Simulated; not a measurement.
# AlSi2H4OCl at 2 levels of theory: results, times and hardware

AlSi2H4OCl has 9 atoms, and is taken here as neutral and with spin multiplicity 3, which need not be its ground state. A run at the PBE0/def2-TZVPD level (251 basis functions) took 41 s, on 2 threads of an Arm Neoverse V1. Every run below took under a minute.

Neighbour distances include: Al–Cl 2.11 Å, Si–Si 2.38 Å, Al–Si 2.44 to 2.75 Å, Si–O 1.69 Å. Single point, computed with an electronic-structure code. Settings: def2-TZVPD (251 functions); unrestricted. PBE0 took 41 s on 2 threads of an Arm Neoverse V1. Result: energy −1358.74872 hartree.

Another geometry was used too. Neighbour distances include: Al–Cl 2.03 Å, Si–Si 2.35 Å, Al–Si 2.45 to 2.79 Å, Si–O 1.65 Å. Single point, run with an electronic-structure code. Settings: def2-SVP (106 functions); unrestricted; no search from other starts. r²SCAN-D4 took 6.0 s on 2 threads of an Arm Neoverse V1. Result: energy −1358.63574 hartree.

The PBE0/def2-TZVPD run was launched with `dft run input.yaml --threads 2 --pin off --max-ram 4350MiB --events-out events.jsonl --progress --plain --runs-dir runs`.

Each time is the wall time of a single run on a host shared with other jobs, which makes it rough. The program was a development build of December 2026, and later builds may differ in speed. Unless noted, its times include a search for a lower state from other starts. The results hold for the settings shown, and need not be converged.
